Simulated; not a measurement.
What r²SCAN and PBE0 cost for CH5BTe

CH5BTe (SMILES CB[TeH]) has 8 atoms, and is taken here as neutral and with spin multiplicity 3, which need not be its ground state. A run at the PBE0/def2-TZVPD level (178 basis functions) took 35 s, on 1 thread of an Arm Neoverse N1. Every run below took under a minute.

Neighbour distances include: B–Te 2.13 Å, B–C 1.56 Å, Te–H 1.67 Å, C–H 1.10 Å. Single point, run with an electronic-structure code. Settings: def2-TZVPD (178 functions); unrestricted; core potential. PBE0 took 35 s on 1 thread of an Arm Neoverse N1. Result: energy −333.80069 hartree.

Another geometry was used too. Neighbour distances include: B–Te 2.09 Å, B–C 1.57 Å, Te–H 1.65 Å, C–H 1.09 Å. Single point, computed with an electronic-structure code. Settings: def2-SVP (79 functions); unrestricted; no search from other starts; core potential. r²SCAN-D4 took 7.5 s on 1 thread of an Arm Neoverse N1. Result: energy −333.85040 hartree.

The PBE0/def2-TZVPD run was launched with:
    dft run input.yaml --threads 1 --pin off --max-ram 2610MiB --events-out events.jsonl --progress --plain --runs-dir runs

Each time is the wall time of a single run on a shared host, where other jobs can slow it. The program was a development build of December 2026, and later builds may differ in speed. Unless noted, its times include a search for a lower state from other starts. Results belong to these settings; their convergence is not shown here.
